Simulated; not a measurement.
# How long does r²SCAN take for CaCoSi?

The system is a crystal of composition CaCoSi. A run at the r²SCAN level (6 atoms, 10×10×6 k mesh) finished in 1.8 min, on 2 threads of an AMD EPYC (Zen 3). Every run below took under five minutes.

Cell: 6 atoms, space group P4/nmm, edges of 3.879, 3.879 and 7.583 Å, angles of 90°, 19.02 Å³ per atom. Single points with forces, stress, Bader charges and fields on a grid, run with an electronic-structure code. Settings: plane waves to 500 eV with PAW; a 10×10×6 k mesh; no spin polarisation. Hardware for each run: 2 threads of an AMD EPYC (Zen 3).
- PBE: 85 s; no gap, pressure 1.6 GPa, largest force 0.354 eV/Å
- r²SCAN: 1.8 min; no gap, pressure −0.1 GPa, largest force 0.024 eV/Å

No cost ratio is given, since the runs differ in settings.

The r²SCAN run was launched with `dft run input.yaml --threads 2 --pin off --max-ram 4096MiB --backend cpu --events-out ev --progress --plain --runs-dir out`.

Each time is the wall time of a single run on a host shared with other jobs, which makes it rough. The program was a development build of December 2026, and later builds may differ in speed. Results belong to these settings; their convergence is not shown here.
